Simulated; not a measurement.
C2H5ClF2Si at 8 levels of theory: results, times and hardware

C2H5ClF2Si (SMILES CC(F)[SiH](F)Cl) has 11 atoms, and is taken here as neutral and with spin multiplicity 1. A run at the CCSD(T)/def2-TZVPP level (278 basis functions) finished in 4.9 min, on 4 threads of an Arm Neoverse V2.

Neighbour distances include: Si–Cl 2.03 Å, Si–F 1.59 Å, Si–C 1.89 Å, C–F 1.40 Å. Single points, computed with an electronic-structure code. Each one ran with 4 threads of an Arm Neoverse V2.

Method     Basis                       Energy (hartree)  Correlation energy (hartree)  HOMO–LUMO gap (eV)  Dipole (D)  Wall time  Notes
PBE-D4     def2-TZVPP (278 functions)  −1028.23346       –                             6.30                1.64        2.7 s      also forces
r²SCAN-D4  def2-TZVPP (278 functions)  −1028.68112       –                             6.99                1.70        5.5 s      also forces
B3LYP-D4   def2-TZVPP (278 functions)  −1028.91758       –                             8.30                1.68        5.5 s      also forces
PBE0-D4    def2-TZVPP (278 functions)  −1028.31093       –                             8.71                –           3.5 s
ωB97X-V    def2-TZVPP (278 functions)  −1028.66293       –                             13.25               –           8.5 s
B2PLYP     def2-TZVPP (278 functions)  −1028.43611       –                             –                   –           6.0 s      14 frozen orbitals
MP2        def2-QZVPP (518 functions)  −1027.50603       −1.24689                      –                   –           26 s       14 frozen orbitals
CCSD(T)    def2-TZVPP (278 functions)  −1027.45925       −1.23485                      –                   –           4.9 min    14 frozen orbitals

On like hardware and at like settings, r²SCAN-D4/def2-TZVPP took about 2.0 times as long as PBE-D4/def2-TZVPP, and B3LYP-D4/def2-TZVPP about 2.0 times. No ratio to PBE-D4/def2-TZVPP is drawn for the other higher levels, since the runs differ in settings.

The CCSD(T)/def2-TZVPP run was launched with:
    dft run in.yaml --threads 4 --pin off --events-out ev --progress --plain --max-ram 10444MiB

Each time is the wall time of a single run on a shared host, where other jobs can slow it. The times of the program are those of a development build of December 2026. Unless noted, its times include a search for a lower state from other starts. Results belong to these settings; their convergence is not shown here.
